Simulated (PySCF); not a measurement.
# C3H8NS: results and run times by method

C3H8NS (SMILES CC(C)(N)[S-]) has 13 atoms, and is taken here with a charge of −1 and with spin multiplicity 1. A run at the PBE0-D3(BJ)/ma-def2-TZVP level (229 basis functions) took 11 s in PySCF, on 1 thread of an Arm Neoverse V1. Every run below took under a minute.

Neighbour distances include: C–S 1.84 Å, C–N 1.48 Å, C–C 1.53 Å, N–H 1.02 Å. Single points, run with PySCF 2.14.0 (with in-house routines). Settings: ma-def2-TZVP (229 functions); density fitting. Hardware for each run: 1 thread of an Arm Neoverse V1.

| Method | Energy (hartree) | HOMO–LUMO gap (eV) | Wall time |
| --- | --- | --- | --- |
| OPBE | −572.08757 | 1.71 | 28 s |
| r²SCAN-D3(BJ) | −572.06413 | 2.65 | 39 s |
| HF | −570.32395 | 6.93 | 3.6 s |
| B97-2 | −572.15546 | 3.18 | 11 s |
| CAM-B3LYP-D3(BJ) | −572.11888 | 5.06 | 14 s |
| PBE0-D3(BJ) | −571.85387 | 3.40 | 11 s |

With matching settings and hardware, PBE0-D3(BJ) took about 0.39 times as long as OPBE. A ratio under one can come from fewer iterations or a quieter host. No ratio to OPBE is drawn for r²SCAN-D3(BJ), since the runs differ in settings. The highest filled level lies above zero in at least one run, where the extra charge is then held only by the finite basis.

Each time is the wall time of a single run on a host shared with other jobs, which makes it rough. Results belong to these settings; their convergence is not shown here.
